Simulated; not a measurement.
How long does CCSD(T) take for C2H10Si3?

C2H10Si3 (SMILES C=C[SiH]([SiH3])[SiH3]) has 15 atoms, and is taken here as neutral and with spin multiplicity 1. A run at the CCSD(T)/def2-TZVPP level (328 basis functions) finished in 4.7 s, on one NVIDIA H100 GPU and 2 threads of an AMD EPYC 7R13 (Zen 3). Every run below took under ten seconds.

Neighbour distances include: Si–Si 2.34 Å, Si–C 1.86 Å, C–C 1.33 Å, Si–H 1.49 Å. Single points, run with an electronic-structure code. Each one ran with one NVIDIA H100 GPU and 2 threads of an AMD EPYC 7R13 (Zen 3).

Method     Basis                       Energy (hartree)  Correlation energy (hartree)  HOMO–LUMO gap (eV)  Dipole (D)  Wall time  Notes
PBE-D4     def2-TZVPP (328 functions)  −950.16743        –                             4.68                0.86        2.8 s      also forces
r²SCAN-D4  def2-TZVPP (328 functions)  −950.59865        –                             5.07                0.87        3.3 s      also forces
PBE0-D4    def2-TZVPP (328 functions)  −950.26975        –                             6.63                –           2.8 s
ωB97M-V    def2-TZVPP (328 functions)  −950.59864        –                             10.58               0.91        5.0 s      also forces
ωB97X-V    def2-TZVPP (328 functions)  −950.56990        –                             10.95               –           4.6 s
B2PLYP     def2-TZVPP (328 functions)  −950.28160        –                             –                   –           2.6 s      17 frozen orbitals
MP2        def2-QZVPP (624 functions)  −949.17107        −0.75280                      –                   –           3.2 s      17 frozen orbitals
CCSD(T)    def2-TZVPP (328 functions)  −949.20628        −0.81819                      –                   –           4.7 s      17 frozen orbitals

No ratio to PBE-D4/def2-TZVPP is drawn for the higher levels, because of different settings or a GPU on a shared host.

The CCSD(T)/def2-TZVPP run was launched with:
    dft run in.yaml --threads 2 --pin off --events-out ev --progress --plain --max-ram 22528MiB --backend cuda --devices 0, --max-vram 18GiB

Each time is the wall time of a single run on a host shared with other jobs, which makes it rough. Other jobs may have used the GPU too. The program was a development build of December 2026, and later builds may differ in speed. Unless noted, its times include a search for a lower state from other starts. Results belong to these settings; their convergence is not shown here.
